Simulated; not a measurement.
# What LDA and CCSD(T) cost for CH6B2ClGa

CH6B2ClGa has 11 atoms, and is taken here as neutral and with spin multiplicity 1. A run at the CCSD(T)/def2-TZVPP level (267 basis functions) took 4.9 min, on 4 threads of an Intel Xeon at 2.5 GHz. Every run below took under ten minutes.

Neighbour distances include: Ga–Cl 2.19 Å, Ga–B 2.13 to 2.55 Å, B–C 1.52 Å, B–B 1.54 Å. Single points, run with an electronic-structure code. Each run used 4 threads of an Intel Xeon at 2.5 GHz.

| Method | Basis | Energy (hartree) | Correlation energy (hartree) | HOMO–LUMO gap (eV) | Dipole (D) | Wall time | Notes |
| --- | --- | --- | --- | --- | --- | --- | --- |
| LDA | def2-TZVPP (267 functions) | −2471.04575 | – | 3.37 | – | 3.1 s |  |
| BLYP-D4 | def2-TZVPP (267 functions) | −2476.56120 | – | 3.41 | – | 5.5 s |  |
| B97M-V | def2-TZVPP (267 functions) | −2476.07798 | – | 3.96 | – | 15 s |  |
| r²SCAN-D4 | def2-TZVPP (267 functions) | −2476.43578 | – | 3.92 | 2.76 | 11 s | also forces |
| HSE06-D4 | def2-TZVPP (267 functions) | −2475.99692 | – | 4.59 | – | 9.1 s |  |
| LC-ωPBE | def2-TZVPP (267 functions) | −2476.08230 | – | 9.98 | – | 8.6 s |  |
| PBE0-D4 | def2-TZVPP (267 functions) | −2476.01224 | – | 5.36 | – | 8.0 s |  |
| PBE-QIDH | def2-TZVPP (267 functions) | −2475.56562 | – | – | – | 16 s | 17 frozen orbitals |
| MP2 | def2-QZVPP (510 functions) | −2474.68231 | −1.09460 | – | – | 86 s | 17 frozen orbitals |
| RPA@PBE | def2-TZVPP (267 functions) | −2474.81651 | −1.35610 | – | – | 12 s | 17 frozen orbitals |
| CCSD(T) | def2-TZVPP (267 functions) | −2474.42064 | −0.88972 | – | – | 4.9 min | 17 frozen orbitals |

With matching settings and hardware, PBE-QIDH/def2-TZVPP took about 5.0 times as long as LDA/def2-TZVPP, RPA@PBE/def2-TZVPP about 3.7 times and CCSD(T)/def2-TZVPP about 95 times. No ratio to LDA/def2-TZVPP is drawn for r²SCAN-D4/def2-TZVPP or MP2/def2-QZVPP, since the runs differ in settings.

The CCSD(T)/def2-TZVPP run was launched with `dft run in.yaml --threads 4 --pin off --events-out ev --progress --plain --max-ram 10444MiB`.

Times are wall-clock times, each measured once on a host shared with other jobs, which makes it rough. The times of the program are those of a development build of December 2026. Unless noted, its times include a search for a lower state from other starts. The results hold for the settings shown, and need not be converged.
